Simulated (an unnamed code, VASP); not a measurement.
# Timings for SrMg3O4: PBE, HSE06 and more

The system is a crystal of composition SrMg3O4. A run at the HSE06 level (8 atoms, 4×4×4 k mesh) needed 43 s in the unnamed code, on one NVIDIA H100 GPU and 2 threads of an AMD EPYC 7R13 (Zen 3).

Cell: 8 atoms, space group I4/mmm, edges of 5.468 Å, angles of 130°, 130° and 73.4°, 11.71 Å³ per atom. Single points with forces and stress, computed with the unnamed code. Settings: no spin polarisation.

| Method | Basis | k mesh | Gap (eV) | Pressure (GPa) | Largest force (eV/Å) | Wall time | Hardware | Notes |
| --- | --- | --- | --- | --- | --- | --- | --- | --- |
| PBE | PAW, 420 eV | 8×8×8 | 2.67 | 3.5 | 0.069 | 7.5 s | 2 threads, AMD EPYC 7R13 (Zen 3) | also bands on a path and fields on a grid |
| r²SCAN | PAW, 500 eV | 6×6×6 | 3.45 | 0.0 | 0.000 | 7.5 s | 2 threads, Arm Neoverse V2 |  |
| HSE06 | PAW, 420 eV | 4×4×4 | 4.33 | −0.7 | 0.022 | 43 s | 1 × NVIDIA H100 + 2 threads, AMD EPYC 7R13 (Zen 3) | also bands on a path |
| PBE0 | PAW, 420 eV | 4×4×4 | 5.06 | −0.6 | 0.022 | 29 s | 1 × NVIDIA H100 + 2 threads, AMD EPYC 7R13 (Zen 3) | also bands on a path |

No ratio to PBE is drawn for r²SCAN, HSE06 or PBE0, since the runs differ in hardware and settings.

Starting cell: 8 atoms, space group I4/mmm, edges of 5.515 Å, angles of 129.9°, 129.9° and 73.5°, 12.04 Å³ per atom. Relaxation of cell and atoms, run with VASP 6.6.1. Settings: plane waves to 600 eV with PAW (Mg, O, Sr_sv); an 8×8×8 k mesh; no spin polarisation. r²SCAN result: relaxed volume 11.70 Å³/atom, gap 3.42 eV.

r²SCAN includes a first step with PBE.

Each step of the r²SCAN (VASP) run was launched with `mpirun -np 1 vasp_std > vasp.out`.

Each time is the wall time of a single run on a host shared with other jobs, which makes it rough. Other jobs may have used the GPU too. The unnamed code was a development build of December 2026, and later builds may differ in speed. Gaps are read on the k mesh, which can miss the band edges. The results hold for the settings shown, and need not be converged.
